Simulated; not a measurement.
# What r²SCAN and CCSD(T) cost for C5H7ClO3

C5H7ClO3 (SMILES O=C1OCCC(Cl)CO1) has 16 atoms, and is taken here as neutral and with spin multiplicity 1. A run at the CCSD(T)/def2-SVP level (165 basis functions) needed 78 s, on 4 threads of an Arm Neoverse V2. Every run below took under five minutes.

Neighbour distances: C–Cl 1.81 Å, C–O 1.19 to 1.44 Å, C–C 1.52 Å, C–H 1.10 Å. Single points, run with an electronic-structure code. Hardware for each run: 4 threads of an Arm Neoverse V2.

| Method | Basis | Energy (hartree) | Correlation energy (hartree) | Wall time | Notes |
| --- | --- | --- | --- | --- | --- |
| MP2 | def2-TZVPP (388 functions) | −879.39052 | −1.70093 | 14 s | 13 frozen orbitals |
| CCSD(T) | def2-SVP (165 functions) | −878.49972 | −1.45486 | 78 s | 13 frozen orbitals |

No cost ratio is given, since the runs differ in settings.

Another geometry was used too. Neighbour distances: C–Cl 1.79 Å, C–O 1.19 to 1.42 Å, C–C 1.52 to 1.53 Å, C–H 1.09 to 1.10 Å. Single point, computed with an electronic-structure code. Settings: def2-SVP (165 functions); no search from other starts. r²SCAN-D4 took 2.8 s on 4 threads of an Arm Neoverse V2. Result: energy −879.91630 hartree.

The CCSD(T)/def2-SVP run was launched with `dft run input.yaml --threads 4 --pin off --max-ram 7830MiB --events-out events.jsonl --progress --plain --runs-dir runs`.

Each time is the wall time of a single run on a shared host, where other jobs can slow it. The program was a development build of December 2026, and later builds may differ in speed. Unless noted, its times include a search for a lower state from other starts. Results belong to these settings; their convergence is not shown here.
